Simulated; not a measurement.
# What PBE and PBE0 cost for Pb3F6

Pb3F6 has 9 atoms, and is taken here as neutral and with spin multiplicity 3, which need not be its ground state. A run at the PBE0-D4/def2-TZVP level (336 basis functions) finished in 93 s, on 4 threads of an Arm Neoverse N1. Every run below took under five minutes.

Neighbour distances: Pb–Pb 3.63 Å, Pb–F 2.28 to 2.29 Å. Single points, computed with an electronic-structure code. Settings: def2-TZVP (336 functions); unrestricted; no search from other starts; core potential. Hardware for each run: 4 threads of an Arm Neoverse N1.
- PBE-D4 (started from an earlier run): 57 s; energy −1177.69958 hartree
- r²SCAN-D4 (started from an earlier run): 70 s; energy −1178.17724 hartree
- PBE0-D4: 93 s; energy −1177.54349 hartree

No ratio to PBE-D4 is drawn for r²SCAN-D4 or PBE0-D4, because of different settings or a start from an earlier run.

The PBE0-D4 run was launched with `dft run in.yaml --threads 4 --pin off --events-out ev --progress --plain --max-ram 8704MiB`.

Each time is the wall time of a single run on a host shared with other jobs, which makes it rough. The times of the program are those of a development build of December 2026. Results belong to these settings; their convergence is not shown here.
